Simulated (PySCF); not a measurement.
How long does PBE0 take for C6H8O2?

C6H8O2 (SMILES CCOC1=CCC1=O) has 16 atoms, and is taken here as neutral and with spin multiplicity 1. A TDDFT calculation at the PBE0/def2-SVPD level (230 basis functions) finished in 61 s in PySCF, on 1 thread of an Arm Neoverse N1. Every run below took under five minutes.

Neighbour distances: C–O 1.20 to 1.43 Å, C–C 1.35 to 1.54 Å, C–H 1.07 to 1.10 Å. TDDFT calculations with polarisability, run with PySCF 2.14.0 (with in-house routines). Settings: def2-SVPD (230 functions); density fitting. Hardware for each run: 1 thread of an Arm Neoverse N1.

Method  Lowest singlet excitation (eV)  HOMO–LUMO gap (eV)  Wall time  Notes
BP86    3.62                            3.44                75 s       3 singlets and 2 triplets; Tamm–Dancoff; also fields on a grid
PBE0    3.98                            5.59                61 s       6 singlets and 2 triplets

No cost ratio is given, since the runs differ in settings.

Times are wall-clock times, each measured once on a shared host, where other jobs can slow it. Results belong to these settings; their convergence is not shown here.
